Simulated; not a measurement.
# CHGeN: results and run times by method

CHGeN has 4 atoms, and is taken here with a charge of +1 and with spin multiplicity 4, which need not be its ground state. A run at the CCSDT(Q)/cc-pVDZ level (60 basis functions) took 1.8 min, on 1 thread of an Arm Neoverse V2.

Neighbour distances: Ge–N 2.23 Å, Ge–C 2.12 Å, C–N 1.23 Å, N–H 1.01 Å. Single points, run with an electronic-structure code. Each run used 1 thread of an Arm Neoverse V2.

| Method | Basis | Energy (hartree) | Correlation energy (hartree) | Wall time | Notes |
| --- | --- | --- | --- | --- | --- |
| LDA | cc-pVDZ (60 functions) | −2165.94519 | – | 1.9 s | unrestricted |
| PBE | cc-pVDZ (60 functions) | −2169.49743 | – | 5.0 s | unrestricted |
| r²SCAN | cc-pVDZ (60 functions) | −2169.85358 | – | 12 s | unrestricted; also forces |
| HF | cc-pVDZ (60 functions) | −2167.77424 | – | 8.0 s | unrestricted |
| B3LYP | cc-pVDZ (60 functions) | −2169.95746 | – | 3.3 s | unrestricted |
| CAM-B3LYP | cc-pVDZ (60 functions) | −2169.97799 | – | 4.2 s | unrestricted |
| ωB97M-V | cc-pVDZ (60 functions) | −2169.76883 | – | 16 s | unrestricted; also forces |
| B2PLYP | cc-pVDZ (60 functions) | −2169.41129 | – | 6.0 s | 16 frozen orbitals; unrestricted |
| RPA@PBE | cc-pVDZ (60 functions) | −2168.26396 | −0.53660 | 8.5 s | 16 frozen orbitals; unrestricted |
| BCCD | 6-31G (49 functions) | −2167.80188 | −0.38731 | 41 s | 11 frozen orbitals; restricted open-shell |
| CCSDT(Q) | cc-pVDZ (60 functions) | −2168.13394 | −0.36792 | 1.8 min | 16 frozen orbitals; restricted open-shell |

No ratio to PBE/cc-pVDZ is drawn for the higher levels, because of different settings or searches for a lower state. ⟨S²⟩ of the unrestricted determinant reaches 3.97, against 3.75 for a pure spin state. The T1 diagnostic reaches 0.056, so coupled cluster is less dependable here than usual.

The CCSDT(Q)/cc-pVDZ run was launched with `dft run in.yaml --threads 1 --pin off --events-out ev --progress --plain --max-ram 2393MiB`.

Times are wall-clock times, each measured once on a shared host, where other jobs can slow it. The times of the program are those of a development build of December 2026. Unless noted, its times include a search for a lower state from other starts. Results belong to these settings; their convergence is not shown here.
